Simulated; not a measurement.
# The cost of calculations on Si4Se4

Si4Se4 has 8 atoms, and is taken here with a charge of +1 and with spin multiplicity 2. A run at the PBE0-D4/def2-TZVP level (340 basis functions) took 94 s, on 4 threads of an Arm Neoverse N1, building on an earlier run. Every run below took under five minutes.

Neighbour distances: Si–Se 2.26 to 2.54 Å, Si–Si 2.27 Å. Single points, computed with an electronic-structure code. Settings: def2-TZVP (340 functions); unrestricted; no search from other starts; started from an earlier run. Each one ran with 4 threads of an Arm Neoverse N1.
- PBE-D4 (also forces): 33 s; energy −10762.14606 hartree
- r²SCAN-D4: 85 s; energy −10763.97838 hartree
- PBE0-D4: 94 s; energy −10762.52796 hartree

No ratio to PBE-D4 is drawn for r²SCAN-D4 or PBE0-D4, since the runs differ in settings.

The PBE0-D4 run was launched with `dft run in.yaml --threads 4 --pin off --events-out ev --progress --plain --max-ram 6963MiB`.

Each time is the wall time of a single run on a shared host, where other jobs can slow it. The program was a development build of December 2026, and later builds may differ in speed. The results hold for the settings shown, and need not be converged.
